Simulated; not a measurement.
# What PBE and PBE-QIDH cost for Co2O2

Co2O2 has 4 atoms, and is taken here as neutral and with spin multiplicity 1. A run at the PBE-QIDH/def2-TZVP level (152 basis functions) finished in 7.0 s, on 4 threads of an Arm Neoverse V1, building on an earlier run. Every run below took under a minute.

Neighbour distances: Co–Co 2.34 Å, Co–O 1.71 Å. Single points, computed with an electronic-structure code. Settings: def2-TZVP (152 functions); no search from other starts; started from an earlier run. Each one ran with 4 threads of an Arm Neoverse V1.

| Method | Energy (hartree) | HOMO–LUMO gap (eV) | Wall time | Notes |
| --- | --- | --- | --- | --- |
| PBE-D4 | −2915.43710 | – | 4.6 s |  |
| r²SCAN-D4 | −2915.90906 | 0.38 | 10 s |  |
| HF | −2912.13576 | 9.07 | 6.0 s |  |
| BHLYP-D4 | −2915.68408 | 5.25 | 9.0 s |  |
| HSE06-D4 | −2915.30525 | 2.34 | 7.0 s |  |
| PBE0-D4 | −2915.32151 | 3.14 | 7.5 s |  |
| PBE-QIDH | −2914.96678 | – | 7.0 s | 12 frozen orbitals |

No ratio to PBE-D4 is drawn for the higher levels, because of a start from an earlier run.

The PBE-QIDH run was launched with `dft run in.yaml --threads 4 --pin off --events-out ev --progress --plain --max-ram 3916MiB`.

Times are wall-clock times, each measured once on a shared host, where other jobs can slow it. The times of the program are those of a development build of December 2026. The results hold for the settings shown, and need not be converged.
